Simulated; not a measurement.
# The cost of calculations on GaH4SO

GaH4SO has 7 atoms, and is taken here with a charge of +1 and with spin multiplicity 1. A run at the CCSD(T)/def2-TZVPP level (177 basis functions) took 62 s, on 2 threads of an Arm Neoverse V1.

Neighbour distances include: Ga–O 2.00 Å, S–O 1.71 Å, Ga–H 1.53 Å, S–H 1.35 Å. Single points, computed with an electronic-structure code. Settings: def2-TZVPP (177 functions). Each run used 2 threads of an Arm Neoverse V1.
- PBE-D4: 2.4 s; energy −2399.88087 hartree
- r²SCAN-D4: 5.5 s; energy −2400.34559 hartree
- B3LYP-D4: 4.8 s; energy −2400.50464 hartree
- PBE0-D4: 4.4 s; energy −2399.95168 hartree, HOMO–LUMO gap 5.78 eV
- ωB97M-V: 12 s; energy −2400.26950 hartree
- CCSD(T) (15 frozen orbitals): 62 s; energy −2398.43738 hartree, correlation energy −0.68785 hartree

On like hardware and at like settings, r²SCAN-D4 took about 2.3 times as long as PBE-D4, ωB97M-V about 5.0 times and CCSD(T) about 26 times.

The CCSD(T) run was launched with `dft run in.yaml --threads 2 --pin off --events-out ev --progress --plain --max-ram 4352MiB`.

Each time is the wall time of a single run on a host shared with other jobs, which makes it rough. The times of the program are those of a development build of December 2026. Unless noted, its times include a search for a lower state from other starts. Results belong to these settings; their convergence is not shown here.
